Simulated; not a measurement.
C3H5B at 6 levels of theory: results, times and hardware

C3H5B has 9 atoms, and is taken here as neutral and with spin multiplicity 1. A run at the CCSD(T)/def2-TZVPP level (194 basis functions) needed 37 s, on 2 threads of an Arm Neoverse V2.

Neighbour distances: C–C 1.33 to 1.50 Å, B–C 1.49 to 1.55 Å, C–H 1.09 Å, B–H 1.18 Å. Single points, computed with an electronic-structure code. Settings: def2-TZVPP (194 functions). Each one ran with 2 threads of an Arm Neoverse V2.

Method     Energy (hartree)  Correlation energy (hartree)  HOMO–LUMO gap (eV)  Wall time  Notes
PBE-D4     −141.92908        –                             –                   1.4 s
r²SCAN-D4  −142.03689        –                             –                   3.2 s
B3LYP-D4   −142.14818        –                             –                   2.2 s
PBE0-D4    −141.94860        –                             5.46                2.0 s
ωB97M-V    −142.05395        –                             –                   7.0 s
CCSD(T)    −141.78938        −0.63933                      –                   37 s       4 frozen orbitals

At the same numerical settings on the same kind of machine, r²SCAN-D4 took about 2.2 times as long as PBE-D4, ωB97M-V about 4.8 times and CCSD(T) about 25 times.

The CCSD(T) run was launched with:
    dft run in.yaml --threads 2 --pin off --events-out ev --progress --plain --max-ram 4352MiB

Each time is the wall time of a single run on a host shared with other jobs, which makes it rough. The program was a development build of December 2026, and later builds may differ in speed. Unless noted, its times include a search for a lower state from other starts. The results hold for the settings shown, and need not be converged.
